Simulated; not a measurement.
# Timings for C2H3Cl3Sn: r²SCAN and PBE0

C2H3Cl3Sn (SMILES C=[CH][Sn]([Cl])([Cl])[Cl]) has 9 atoms, and is taken here as neutral and with spin multiplicity 3, which need not be its ground state. A run at the PBE0/def2-SVPD level (177 basis functions) took 19 s, on 2 threads of an Arm Neoverse V1.

Neighbour distances: Sn–Cl 2.33 to 2.34 Å, Sn–C 2.11 Å, C–C 1.33 Å, C–H 1.09 to 1.10 Å. Single point, computed with an electronic-structure code. Settings: def2-SVPD (177 functions); unrestricted; core potential. PBE0 took 19 s on 2 threads of an Arm Neoverse V1. Result: energy −1671.85799 hartree.

Another geometry was used too. Neighbour distances: Sn–Cl 2.33 to 2.34 Å, Sn–C 2.22 Å, C–C 1.31 Å, C–H 1.08 Å. Single point, run with an electronic-structure code. Settings: def2-SVP (123 functions); unrestricted; no search from other starts; core potential. r²SCAN-D4 took 8.1 s on 2 threads of an Arm Neoverse V1. Result: energy −1672.31988 hartree.

The PBE0/def2-SVPD run was launched with `dft run input.yaml --threads 2 --pin off --max-ram 5220MiB --events-out events.jsonl --progress --plain --runs-dir runs`.

Times are wall-clock times, each measured once on a shared host, where other jobs can slow it. The program was a development build of December 2026, and later builds may differ in speed. Unless noted, its times include a search for a lower state from other starts. Results belong to these settings; their convergence is not shown here.
